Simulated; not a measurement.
# The cost of calculations on C2H3AlF

C2H3AlF has 7 atoms, and is taken here with a charge of −1 and with spin multiplicity 1. A run at the CCSD(T)/def2-TZVPPD level (213 basis functions) needed 65 s, on 2 threads of an Arm Neoverse V2.

Neighbour distances include: Al–C 1.80 to 1.93 Å, C–F 1.51 Å, C–C 1.48 Å, Al–H 1.60 Å. Single points, run with an electronic-structure code. Settings: def2-TZVPPD (213 functions). Hardware for each run: 2 threads of an Arm Neoverse V2.

| Method | Energy (hartree) | Correlation energy (hartree) | HOMO–LUMO gap (eV) | Wall time | Notes |
| --- | --- | --- | --- | --- | --- |
| PBE-D4 | −419.96987 | – | – | 2.4 s |  |
| r²SCAN-D4 | −420.17872 | – | – | 4.2 s |  |
| B3LYP-D4 | −420.32767 | – | – | 3.4 s |  |
| PBE0-D4 | −419.98784 | – | 3.77 | 3.1 s |  |
| ωB97M-V | −420.21269 | – | – | 10 s |  |
| CCSD(T) | −419.53242 | −0.74316 | – | 65 s | 8 frozen orbitals |

At the same numerical settings on the same kind of machine, r²SCAN-D4 took about 1.8 times as long as PBE-D4, ωB97M-V about 4.2 times and CCSD(T) about 28 times.

The CCSD(T) run was launched with `dft run in.yaml --threads 2 --pin off --events-out ev --progress --plain --max-ram 4352MiB`.

Each time is the wall time of a single run on a shared host, where other jobs can slow it. The program was a development build of December 2026, and later builds may differ in speed. Unless noted, its times include a search for a lower state from other starts. The results hold for the settings shown, and need not be converged.
